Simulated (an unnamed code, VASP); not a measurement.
# What r²SCAN cost for HgTeF6

The system is a crystal of composition HgTeF6. A relaxation of cell and atoms at the r²SCAN+rVV10 level (8 atoms, 4×4×4 k mesh) needed 52 s in the unnamed code, on 4 threads of an Intel Xeon Platinum 8488C (Sapphire Rapids).

Starting cell: 8 atoms, space group R-3, edges of 5.777 Å, angles of 95.5°, 23.74 Å³ per atom. Relaxation of cell and atoms, run with the unnamed code. Further output: fields on a grid. Settings: plane waves to 500 eV with PAW; a 4×4×4 k mesh; no spin polarisation. r²SCAN+rVV10 took 52 s on 4 threads of an Intel Xeon Platinum 8488C (Sapphire Rapids). Result: relaxed volume 18.24 Å³/atom, gap 1.41 eV.

The cell is the same as at the start above. Single point with forces, stress and fields on a grid, run with VASP 6.6.1. Settings: plane waves to 600 eV with PAW (F, Hg, Te); a 4×4×4 k mesh; no spin polarisation; PBEsol. Result: gap 1.16 eV, pressure 0.2 GPa, largest force 0.146 eV/Å.

The r²SCAN+rVV10 run was launched with `dft run input.yaml --threads 4 --pin off --max-ram 4608MiB --backend cpu --events-out ev --progress --plain --runs-dir out`.

Times are wall-clock times, each measured once on a shared host, where other jobs can slow it. The times of the unnamed code are those of a development build of December 2026. Gaps are read on the k mesh, which can miss the band edges. Results belong to these settings; their convergence is not shown here.
